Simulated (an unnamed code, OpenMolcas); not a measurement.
# What PBE and CCSD(T) cost for CH8BN

CH8BN (SMILES [BH3-][NH2+]C) has 11 atoms, and is taken here as neutral and with spin multiplicity 3, which need not be its ground state. A run at the CCSD(T)/cc-pVDZ level (82 basis functions) needed 79 s in the unnamed code, on 1 thread of an Arm Neoverse V2.

Neighbour distances include: C–N 1.47 Å, B–N 1.63 Å, N–H 1.02 Å, C–H 1.09 Å. Single points, run with the unnamed code. Settings: cc-pVDZ (82 functions); unrestricted. Each one ran with 1 thread of an Arm Neoverse V2.

| Method | Energy (hartree) | Correlation energy (hartree) | Wall time | Notes |
| --- | --- | --- | --- | --- |
| BLYP | −122.16834 | – | 34 s |  |
| PBE | −122.06893 | – | 29 s |  |
| r²SCAN | −122.16551 | – | 56 s |  |
| HF | −121.35529 | – | 11 s |  |
| HSE06 | −122.07736 | – | 49 s |  |
| PBE0 | −122.08481 | – | 47 s |  |
| ωB97M-V | −122.13759 | – | 5.2 min |  |
| B2PLYP | −122.08081 | – | 90 s | 3 frozen orbitals |
| MP2 | −121.79504 | −0.43975 | 9.3 s | 3 frozen orbitals |
| RPA@PBE | −122.11272 | −0.79827 | 50 s | 3 frozen orbitals |
| CCSD(T) | −121.85813 | −0.50284 | 79 s | 3 frozen orbitals |

No ratio to PBE is drawn for the higher levels, because of different settings or searches for a lower state. MP2 gives 87 % of the correlation energy of CCSD(T).

The geometry is the same as above. Single points, run with OpenMolcas 26.06. Settings: cc-pVDZ (82 functions). Hardware for each run: 1 thread of an Intel Xeon 6975P-C (Granite Rapids).

| Method | Energy (hartree) | Dipole (D) | Notes |
| --- | --- | --- | --- |
| PBE | −122.06773 | 2.83 | unrestricted |
| r²SCAN | −122.16550 | 1.57 | unrestricted |
| HF | −121.35249 | 1.93 | unrestricted |
| PBE0 | −122.08376 | 1.82 | unrestricted |
| CCSD(T) | −121.85797 | – | 3 frozen orbitals; restricted open-shell |

The CCSD(T) (unnamed code) run was launched with `dft run in.yaml --threads 1 --pin off --max-ram 3480MiB --events-out events.jsonl --progress --plain --runs-dir runs`.

Each time is the wall time of a single run on a host shared with other jobs, which makes it rough. The unnamed code was a development build of December 2026, and later builds may differ in speed. Unless noted, its times include a search for a lower state from other starts. The results hold for the settings shown, and need not be converged.
